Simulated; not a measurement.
# Timings for C3H11NSSi: PBE0 and B3LYP

C3H11NSSi (SMILES CCNC([SiH3])S) has 17 atoms, and is taken here as neutral and with spin multiplicity 1. A geometry optimisation at the B3LYP-D4/STO-3G level (49 basis functions) finished in 70 s, on 1 thread of an Arm Neoverse V1. Every run below took under five minutes.

Neighbour distances at the start include: C–S 1.82 Å, Si–C 1.94 Å, C–N 1.46 to 1.47 Å, C–C 1.57 Å. Geometry optimisations, run with an electronic-structure code. Settings: STO-3G (49 functions). Hardware for each run: 1 thread of an Arm Neoverse V1.
- B3LYP-D4 (unrestricted): 70 s; energy −853.48700 hartree, dipole 0.95 D
- PBE0: 44 s; energy −853.02257 hartree, dipole 0.96 D

No ratio is drawn from the two times, since the runs differ in settings.

The B3LYP-D4 run was launched with `dft run input.yaml --threads 1 --pin off --max-ram 2048MiB --backend cpu --events-out ev --progress --plain --runs-dir out`.

Each time is the wall time of a single run on a host shared with other jobs, which makes it rough. The times of the program are those of a development build of December 2026. Unless noted, its times include a search for a lower state from other starts. Results belong to these settings; their convergence is not shown here.
